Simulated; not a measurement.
# The cost of calculations on C3H8N2Si2

C3H8N2Si2 (SMILES C=C[SiH2]N[SiH2]C#N) has 15 atoms, and is taken here as neutral and with spin multiplicity 1. A run at the CCSD(T)/def2-SVP level (146 basis functions) finished in 71 s, on 2 threads of an Intel Xeon at 2.5 GHz (Skylake/Cascade Lake). Every run below took under five minutes.

Neighbour distances include: Si–N 1.73 to 1.76 Å, Si–C 1.87 to 1.88 Å, C–N 1.16 Å, C–C 1.34 Å. Single points, computed with an electronic-structure code. Each run used 2 threads of an Intel Xeon at 2.5 GHz (Skylake/Cascade Lake).
- MP2 (def2-TZVPP, 351 functions; 15 frozen orbitals): 47 s; energy −806.29283 hartree, correlation energy −1.10889 hartree
- CCSD(T) (def2-SVP, 146 functions; 15 frozen orbitals): 71 s; energy −805.71237 hartree, correlation energy −1.00204 hartree

No ratio is drawn from the two times, since the runs differ in settings.

Another geometry was used too. Neighbour distances include: Si–N 1.72 to 1.75 Å, Si–C 1.87 to 1.88 Å, C–N 1.15 Å, C–C 1.32 Å. Single point, computed with an electronic-structure code. Settings: def2-SVP (146 functions); no search from other starts. r²SCAN-D4 took 6.3 s on 2 threads of an Intel Xeon at 2.5 GHz (Skylake/Cascade Lake). Result: energy −807.08923 hartree, HOMO–LUMO gap 5.30 eV.

The CCSD(T)/def2-SVP run was launched with `dft run input.yaml --threads 2 --pin off --max-ram 5220MiB --events-out events.jsonl --progress --plain --runs-dir runs`.

Times are wall-clock times, each measured once on a shared host, where other jobs can slow it. The times of the program are those of a development build of December 2026. Unless noted, its times include a search for a lower state from other starts. Results belong to these settings; their convergence is not shown here.
